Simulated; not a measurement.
# What PBE and B3LYP cost for BPH4Cl2

BPH4Cl2 has 8 atoms, and is taken here as neutral and with spin multiplicity 1. A geometry optimisation at the B3LYP-D4/6-31G* level (80 basis functions) finished in 25 s, on 2 threads of an Arm Neoverse V2.

Neighbour distances at the start: B–Cl 1.76 Å, B–P 1.92 Å, P–H 1.42 Å, H–H 0.71 Å. No bond of normal length joins BPH2Cl2 and H2, which come within 2.40 Å. Geometry optimisation, run with an electronic-structure code. Settings: 6-31G* (80 functions). B3LYP-D4 took 25 s on 2 threads of an Arm Neoverse V2. Result: energy −1289.06578 hartree, dipole 1.22 D.

Neighbour distances at the start: B–Cl 1.76 Å, B–P 1.91 Å, P–H 1.44 Å, H–H 0.72 Å. No bond of normal length joins BPH2Cl2 and H2, which come within 2.40 Å. Geometry optimisation, run with an electronic-structure code. Settings: def2-SVP (88 functions). PBE-D4 took 13 s on 2 threads of an Arm Neoverse V2. Result: energy −1288.06239 hartree, dipole 0.93 D.

The B3LYP-D4/6-31G* run was launched with `dft run input.yaml --threads 2 --pin off --max-ram 3072MiB --backend cpu --events-out ev --progress --plain --runs-dir out`.

Times are wall-clock times, each measured once on a shared host, where other jobs can slow it. The times of the program are those of a development build of December 2026. Unless noted, its times include a search for a lower state from other starts. The results hold for the settings shown, and need not be converged.
